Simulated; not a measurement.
How long does PBE0 take for CH2Cl3Ga?

CH2Cl3Ga has 7 atoms, and is taken here with a charge of +1 and with spin multiplicity 2. A run at the PBE0/def2-TZVPD level (247 basis functions) took 75 s, on 2 threads of an Arm Neoverse V2.

Neighbour distances: Ga–Cl 2.13 Å, Ga–C 1.96 Å, C–Cl 1.79 Å, C–H 1.09 Å. Single point, run with an electronic-structure code. Settings: def2-SVPD (155 functions); unrestricted. ωB97X-V took 80 s on 4 threads of an Arm Neoverse V1. Result: energy −3343.40552 hartree.

Another geometry was used too. Neighbour distances: Ga–Cl 2.15 Å, Ga–C 1.97 Å, C–Cl 1.82 Å, C–H 1.10 Å. Single point, run with an electronic-structure code. Settings: def2-TZVPD (247 functions); unrestricted. PBE0 took 75 s on 2 threads of an Arm Neoverse V2. Result: energy −3343.80404 hartree.

The PBE0/def2-TZVPD run was launched with:
    dft run input.yaml --threads 2 --pin off --max-ram 4350MiB --events-out events.jsonl --progress --plain --runs-dir runs

Each time is the wall time of a single run on a shared host, where other jobs can slow it. The times of the program are those of a development build of December 2026. Unless noted, its times include a search for a lower state from other starts. Results belong to these settings; their convergence is not shown here.
